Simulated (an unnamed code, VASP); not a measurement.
# The cost of calculations on K3OCl

The system is a crystal of composition K3OCl. A relaxation of cell and atoms at the r²SCAN+rVV10 level (10 atoms, 4×4×4 k mesh) finished in 3.0 h in VASP, with 1 MPI rank on an Intel Xeon.

Starting cell: 10 atoms, space group Imma, edges of 7.193 Å, angles of 120°, 90.5° and 119.4°, 26.43 Å³ per atom. Relaxation of cell and atoms, run with VASP 6.6.1. Settings: plane waves to 660 eV with PAW (Cl, K_sv, O); a 4×4×4 k mesh; no spin polarisation. r²SCAN+rVV10 took 3.0 h with 1 MPI rank on an Intel Xeon. Result: relaxed volume 26.29 Å³/atom, gap 1.47 eV.

The time of r²SCAN+rVV10 includes a first relaxation with PBE, which took 45 min.

Starting cell: 10 atoms, space group Imma, edges of 7.228 Å, angles of 120.1°, 90.1° and 119.9°, 26.71 Å³ per atom. Relaxation of cell and atoms, run with the unnamed code. Settings: plane waves to 420 eV with PAW; a 4×4×4 k mesh; no spin polarisation; PBEsol on 4 threads of an Arm Neoverse V1. Result: relaxed volume 26.43 Å³/atom, gap 1.13 eV.

Each step of the r²SCAN+rVV10 run was launched with `mpirun -np 1 vasp_std > vasp.out`.

Each time is the wall time of a single run on a shared host, where other jobs can slow it. The unnamed code was a development build of December 2026. Gaps are read on the k mesh, which can miss the band edges. Results belong to these settings; their convergence is not shown here.
